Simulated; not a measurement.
# The cost of calculations on NaSi17N24

The system is a supercell of composition NaSi17N24 with a charge of −2 per cell. A run at the HSE06 level (42 atoms, 1×1×1 shifted k mesh) needed 41 s, on 8 threads of an Intel Xeon Platinum 8488C (Sapphire Rapids), building on an earlier run. Every run below took under a minute.

Cell: 42 atoms, edges of 7.663, 7.663 and 8.778 Å, angles of 90°, 90° and 120°, 10.63 Å³ per atom. Single points with forces, run with an electronic-structure code. Settings: spin-polarised; total moment held. Hardware for each run: 8 threads of an Intel Xeon Platinum 8488C (Sapphire Rapids).
- PBE (plane waves to 420 eV with PAW (an earlier set); 2×2×2 shifted mesh; started from an earlier run; also populations, field gradients and analysis of states): 11 s; gap 0.30 eV, largest force 0.199 eV/Å, net moment 1.00 μB
- r²SCAN (plane waves to 500 eV with PAW (an earlier set); 1×1×1 shifted mesh): 7.7 s; gap 0.50 eV, largest force 0.408 eV/Å, net moment 1.00 μB
- HSE06 (plane waves to 420 eV with PAW (an earlier set); 1×1×1 shifted mesh; started from an earlier run; also populations, field gradients and analysis of states): 41 s; gap 1.18 eV, largest force 0.879 eV/Å, net moment 1.00 μB

No ratio to PBE is drawn for r²SCAN or HSE06, since the runs differ in settings. At one k point in this cell, the results of HSE06 may be off.

The HSE06 run was launched with `dft run input.yaml --threads 8 --pin off --max-ram 18841MiB --backend cpu --events-out ev --progress --plain --runs-dir out`.

Times are wall-clock times, each measured once on a shared host, where other jobs can slow it. The program was a development build of December 2026, and later builds may differ in speed. With spin, its times can include a search for a lower state. Gaps lie between the cell's highest filled and lowest empty level on the k mesh. The 1×1×1 mesh is coarse, and a denser one would cost more. The results hold for the settings shown, and need not be converged.
